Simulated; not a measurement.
# TeF4 at 3 levels of theory: results, times and hardware

TeF4 has 5 atoms, and is taken here with a charge of +1 and with spin multiplicity 2. A run at the PBE0-D4/def2-TZVP level (174 basis functions) took 3.4 s, on 4 threads of an Arm Neoverse V1, building on an earlier run.

Neighbour distances: Te–F 1.90 to 1.95 Å. Single points, computed with an electronic-structure code. Settings: def2-TZVP (174 functions); unrestricted; no search from other starts; core potential; started from an earlier run. Hardware for each run: 4 threads of an Arm Neoverse V1.
- PBE-D4: 2.5 s; energy −666.81263 hartree
- r²SCAN-D4: 4.8 s; energy −667.11368 hartree
- PBE0-D4: 3.4 s; energy −666.78398 hartree

No ratio to PBE-D4 is drawn for r²SCAN-D4 or PBE0-D4, because of a start from an earlier run.

The PBE0-D4 run was launched with `dft run in.yaml --threads 4 --pin off --events-out ev --progress --plain --max-ram 3916MiB`.

Times are wall-clock times, each measured once on a host shared with other jobs, which makes it rough. The times of the program are those of a development build of December 2026. The results hold for the settings shown, and need not be converged.
